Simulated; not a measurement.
# C3H5BSeZn: results and run times by method

C3H5BSeZn has 11 atoms, and is taken here with a charge of +1 and with spin multiplicity 2. A run at the CCSD(T)/def2-TZVPP level (306 basis functions) took 37 s, on one NVIDIA H100 GPU and 2 threads of an AMD EPYC 7R13 (Zen 3). Every run below took under a minute.

Neighbour distances include: C–Se 1.97 Å, Zn–C 1.88 to 1.93 Å, C–C 1.22 Å, B–C 1.50 Å. Single points, computed with an electronic-structure code. Settings: unrestricted. Hardware for each run: one NVIDIA H100 GPU and 2 threads of an AMD EPYC 7R13 (Zen 3).

| Method | Basis | Energy (hartree) | Correlation energy (hartree) | Wall time | Notes |
| --- | --- | --- | --- | --- | --- |
| PBE-D4 | def2-TZVPP (306 functions) | −4321.97636 | – | 9.0 s |  |
| r²SCAN-D4 | def2-TZVPP (306 functions) | −4322.68066 | – | 12 s |  |
| B3LYP-D4 | def2-TZVPP (306 functions) | −4322.89944 | – | 42 s |  |
| PBE0-D4 | def2-TZVPP (306 functions) | −4322.07439 | – | 15 s |  |
| ωB97M-V | def2-TZVPP (306 functions) | −4322.48449 | – | 17 s |  |
| B2PLYP | def2-TZVPP (306 functions) | −4321.99829 | – | 13 s | 22 frozen orbitals |
| MP2 | def2-QZVPP (567 functions) | −4320.31826 | −1.68059 | 27 s | 22 frozen orbitals |
| CCSD(T) | def2-TZVPP (306 functions) | −4319.89865 | −1.35523 | 37 s | 22 frozen orbitals |

No ratio to PBE-D4/def2-TZVPP is drawn for the higher levels, because of different settings or searches for a lower state.

The CCSD(T)/def2-TZVPP run was launched with `dft run in.yaml --threads 2 --pin off --events-out ev --progress --plain --max-ram 32768MiB --backend cuda --devices 0, --max-vram 18GiB`.

Times are wall-clock times, each measured once on a host shared with other jobs, which makes it rough. Other jobs may have used the GPU too. The program was a development build of December 2026, and later builds may differ in speed. Unless noted, its times include a search for a lower state from other starts. Results belong to these settings; their convergence is not shown here.
